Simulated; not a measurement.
The cost of calculations on LaSb

The system is a crystal of composition LaSb. A run at the r²SCAN level (8 atoms, 6×6×2 k mesh) took 36 s, on 2 threads of an Arm Neoverse V1. Every run below took under five minutes.

Cell: 8 atoms, space group P6_3mc, edges of 5.488, 5.488 and 12.721 Å, angles of 90°, 90° and 120°, 41.47 Å³ per atom. Single points with forces and stress, computed with an electronic-structure code. Settings: a 6×6×2 k mesh; no spin polarisation. Each one ran with 2 threads of an Arm Neoverse V1.

Method  Basis        Gap (eV)  Pressure (GPa)  Largest force (eV/Å)  Wall time  Notes
PBE     PAW, 420 eV  0.20      0.0             0.045                 23 s       also bands on a path
r²SCAN  PAW, 500 eV  0.41      0.0             0.001                 36 s

No cost ratio is given, since the runs differ in settings.

Starting cell: 8 atoms, space group P6_3mc, edges of 5.353, 5.353 and 12.479 Å, angles of 90°, 90° and 120°, 38.71 Å³ per atom. Relaxation of cell and atoms, run with an electronic-structure code. Settings: plane waves to 500 eV with PAW; a 6×6×2 k mesh; no spin polarisation. r²SCAN+rVV10 took 3.4 min on 4 threads of an Intel Xeon at 2.7 GHz. Result: relaxed volume 40.46 Å³/atom, gap 0.31 eV.

The r²SCAN run was launched with:
    dft run input.yaml --threads 2 --pin off --max-ram 3686MiB --backend cpu --events-out ev --progress --plain --runs-dir out

Each time is the wall time of a single run on a host shared with other jobs, which makes it rough. The program was a development build of December 2026, and later builds may differ in speed. Gaps are read on the k mesh, which can miss the band edges. Results belong to these settings; their convergence is not shown here.
